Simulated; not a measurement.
# What PBEsol and r²SCAN cost for GaSnP2

The system is a crystal of composition GaSnP2. A relaxation of cell and atoms at the r²SCAN level (4 atoms, 12×12×12 k mesh) took 5.2 min, on 2 threads of a virtual AMD Turin (Zen 5). Every run below took under ten minutes.

Starting cell: 4 atoms, space group R3m, edges of 6.955 Å, angles of 33.4°, 22.69 Å³ per atom. Relaxation of cell and atoms, run with an electronic-structure code. Settings: plane waves to 500 eV with PAW; a 12×12×12 k mesh; no spin polarisation. r²SCAN took 5.2 min on 2 threads of a virtual AMD Turin (Zen 5). Result: relaxed volume 24.12 Å³/atom, no gap.

Starting cell: 4 atoms, space group R3m, edges of 6.927 Å, angles of 33.4°, 22.44 Å³ per atom. Relaxation of cell and atoms, run with an electronic-structure code. Settings: plane waves to 420 eV with PAW; a 12×12×12 k mesh; no spin polarisation. PBEsol took 2.2 min on 2 threads of an Intel Xeon Platinum 8488C (Sapphire Rapids). Result: relaxed volume 23.54 Å³/atom, no gap.

The r²SCAN run was launched with `dft run input.yaml --threads 2 --pin off --max-ram 5120MiB --backend cpu --events-out ev --progress --plain --runs-dir out`.

Each time is the wall time of a single run on a host shared with other jobs, which makes it rough. The program was a development build of December 2026, and later builds may differ in speed. Results belong to these settings; their convergence is not shown here.
